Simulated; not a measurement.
# Timings for CH3LiSi3: HF and r²SCAN

CH3LiSi3 has 8 atoms, and is taken here as neutral and with spin multiplicity 1. A run at the r²SCAN-D4/def2-SVP level (92 basis functions) finished in 3.9 s, on 1 thread of an Arm Neoverse V2. Every run below took under ten seconds.

Neighbour distances include: Si–Si 2.29 to 2.45 Å, Si–C 1.81 to 1.84 Å, Li–Si 2.61 to 2.64 Å, Li–C 2.26 Å. Single points, run with an electronic-structure code. Each one ran with 1 thread of an Arm Neoverse V2.

| Method | Basis | Energy (hartree) | Wall time | Notes |
| --- | --- | --- | --- | --- |
| r²SCAN-D4 | def2-SVP (92 functions) | −915.31734 | 3.9 s | no search from other starts |
| HF | STO-3G (40 functions) | −903.12961 | 0.28 s |  |

No ratio is drawn from the two times, since the runs differ in settings.

The r²SCAN-D4/def2-SVP run was launched with `dft run input.yaml --threads 1 --pin off --max-ram 2610MiB --events-out events.jsonl --progress --plain --runs-dir runs`.

Times are wall-clock times, each measured once on a shared host, where other jobs can slow it. The program was a development build of December 2026, and later builds may differ in speed. Unless noted, its times include a search for a lower state from other starts. The results hold for the settings shown, and need not be converged.
